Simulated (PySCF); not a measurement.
# How long does PBE0 take for C5H6Se?

C5H6Se (SMILES Cc1cc[se]c1) has 12 atoms, and is taken here as neutral and with spin multiplicity 1. A TDDFT calculation at the PBE0/aug-pcSseg-1 level (234 basis functions) took 28 s in PySCF, on 1 thread of an Arm Neoverse V1. Every run below took under a minute.

Neighbour distances: C–Se 1.85 to 1.86 Å, C–C 1.35 to 1.49 Å, C–H 1.08 to 1.09 Å. TDDFT calculation with polarisability, run with PySCF 2.14.0 (with in-house routines). Settings: aug-pcSseg-1 (234 functions); density fitting. PBE0 (3 singlets) took 28 s on 1 thread of an Arm Neoverse V1. Result: lowest singlet excitation 5.17 eV, HOMO–LUMO gap 6.13 eV.

Another geometry was used too. Neighbour distances: C–Se 1.85 Å, C–C 1.36 to 1.50 Å, C–H 1.09 to 1.10 Å. TDDFT calculation with polarisability, run with PySCF 2.14.0 (with in-house routines). Settings: def2-SVPD (189 functions); density fitting; continuum solvent, chloroform. CAM-B3LYP (6 singlets) took 24 s on 1 thread of an Intel Xeon Platinum 8488C (Sapphire Rapids). Result: lowest singlet excitation 5.32 eV, HOMO–LUMO gap 8.38 eV.

Each time is the wall time of a single run on a shared host, where other jobs can slow it. Results belong to these settings; their convergence is not shown here.
